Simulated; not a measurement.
# What PBE and CCSD(T) cost for C3H7NSi

C3H7NSi (SMILES C=C[SiH]1CN1) has 12 atoms, and is taken here as neutral and with spin multiplicity 1. A run at the CCSD(T)/def2-TZVPP level (264 basis functions) took 87 s, on 4 threads of an Intel Xeon Platinum 8488C (Sapphire Rapids). Every run below took under five minutes.

Neighbour distances include: Si–N 1.72 Å, Si–C 1.83 to 1.85 Å, C–N 1.50 Å, C–C 1.33 Å. Single points, run with an electronic-structure code. Hardware for each run: 4 threads of an Intel Xeon Platinum 8488C (Sapphire Rapids).

| Method | Basis | Energy (hartree) | Correlation energy (hartree) | HOMO–LUMO gap (eV) | Dipole (D) | Wall time | Notes |
| --- | --- | --- | --- | --- | --- | --- | --- |
| PBE-D4 | def2-TZVPP (264 functions) | −462.42876 | – | 3.50 | 1.73 | 2.1 s | also forces |
| r²SCAN-D4 | def2-TZVPP (264 functions) | −462.66920 | – | 3.89 | 1.81 | 3.2 s | also forces |
| PBE0-D4 | def2-TZVPP (264 functions) | −462.47264 | – | 5.65 | – | 2.3 s |  |
| ωB97M-V | def2-TZVPP (264 functions) | −462.69625 | – | 9.88 | 1.99 | 7.0 s | also forces |
| ωB97X-V | def2-TZVPP (264 functions) | −462.69885 | – | 10.12 | – | 5.5 s |  |
| B2PLYP | def2-TZVPP (264 functions) | −462.52272 | – | – | – | 4.2 s | 9 frozen orbitals |
| MP2 | def2-QZVPP (508 functions) | −461.97155 | −0.87381 | – | – | 23 s | 9 frozen orbitals |
| CCSD(T) | def2-TZVPP (264 functions) | −461.98126 | −0.90074 | – | – | 87 s | 9 frozen orbitals |

On like hardware and at like settings, r²SCAN-D4/def2-TZVPP took about 1.5 times as long as PBE-D4/def2-TZVPP, and ωB97M-V/def2-TZVPP about 3.4 times. No ratio to PBE-D4/def2-TZVPP is drawn for the other higher levels, since the runs differ in settings.

The CCSD(T)/def2-TZVPP run was launched with `dft run in.yaml --threads 4 --pin off --events-out ev --progress --plain --max-ram 10444MiB`.

Each time is the wall time of a single run on a host shared with other jobs, which makes it rough. The times of the program are those of a development build of December 2026. Unless noted, its times include a search for a lower state from other starts. The results hold for the settings shown, and need not be converged.
